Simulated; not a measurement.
# Timings for CaAlS: r²SCAN, CCSD(T) and more

CaAlS has 3 atoms, and is taken here with a charge of −1 and with spin multiplicity 1. A run at the CCSD(T)/def2-TZVPPD level (135 basis functions) needed 22 s, on 2 threads of an Intel Xeon Platinum 8259CL (Cascade Lake). Every run below took under a minute.

Neighbour distances: Ca–S 2.67 Å, Ca–Al 3.69 Å, Al–S 2.16 Å. Single points, run with an electronic-structure code. Hardware for each run: 2 threads of an Intel Xeon Platinum 8259CL (Cascade Lake).
- PBE0 (def2-TZVPD, 125 functions; also forces): 3.3 s; energy −1317.89627 hartree, HOMO–LUMO gap 1.79 eV
- CCSD(T) (def2-TZVPPD, 135 functions; 15 frozen orbitals): 22 s; energy −1316.83094 hartree, correlation energy −0.51115 hartree

No ratio is drawn from the two times, since the runs differ in settings. The highest filled level lies above zero in at least one run, where the extra charge is then held only by the finite basis.

Another geometry was used too. Neighbour distances: Ca–S 3.46 Å, Ca–Al 2.89 Å, Al–S 2.17 Å. Single point, run with an electronic-structure code. Settings: def2-SVPD (78 functions); no search from other starts. r²SCAN-D4 took 1.6 s on 2 threads of an Intel Xeon Platinum 8259CL (Cascade Lake). Result: energy −1317.90988 hartree.

The CCSD(T)/def2-TZVPPD run was launched with `dft run input.yaml --threads 2 --pin off --max-ram 4350MiB --events-out events.jsonl --progress --plain --runs-dir runs`.

Each time is the wall time of a single run on a host shared with other jobs, which makes it rough. The times of the program are those of a development build of December 2026. Unless noted, its times include a search for a lower state from other starts. Results belong to these settings; their convergence is not shown here.
